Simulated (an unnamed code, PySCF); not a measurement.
# What r²SCAN cost for C3H4F2S

C3H4F2S (SMILES FCC1SC1F) has 10 atoms, and is taken here as neutral and with spin multiplicity 1.

Neighbour distances: C–S 1.80 to 1.81 Å, C–F 1.35 to 1.37 Å, C–C 1.48 to 1.51 Å, C–H 1.09 Å. Single points, computed with the unnamed code. Each run used 2 threads of an Intel Xeon.

| Method | Basis | Energy (hartree) | Wall time | Notes |
| --- | --- | --- | --- | --- |
| r²SCAN-D4 | def2-SVP (108 functions) | −714.01944 | 3.3 s | no search from other starts |
| HF | STO-3G (38 functions) | −703.75525 | 0.63 s |  |

No ratio is drawn from the two times, since the runs differ in settings.

Neighbour distances: C–S 1.80 to 1.81 Å, C–F 1.35 to 1.37 Å, C–C 1.48 to 1.51 Å, C–H 1.09 Å. NMR calculation with field gradients, run with PySCF 2.14.0 (with in-house routines). Settings: pcSseg-1 (129 functions); density fitting; PBE0. Result: mean C shielding 114.6 ppm, mean H shielding 27.16 ppm, HOMO–LUMO gap 7.15 eV.

The r²SCAN-D4/def2-SVP run was launched with `dft run input.yaml --threads 2 --pin off --max-ram 4350MiB --events-out events.jsonl --progress --plain --runs-dir runs`.

Times are wall-clock times, each measured once on a host shared with other jobs, which makes it rough. The times of the unnamed code are those of a development build of December 2026. Unless noted, its times include a search for a lower state from other starts. The results hold for the settings shown, and need not be converged.
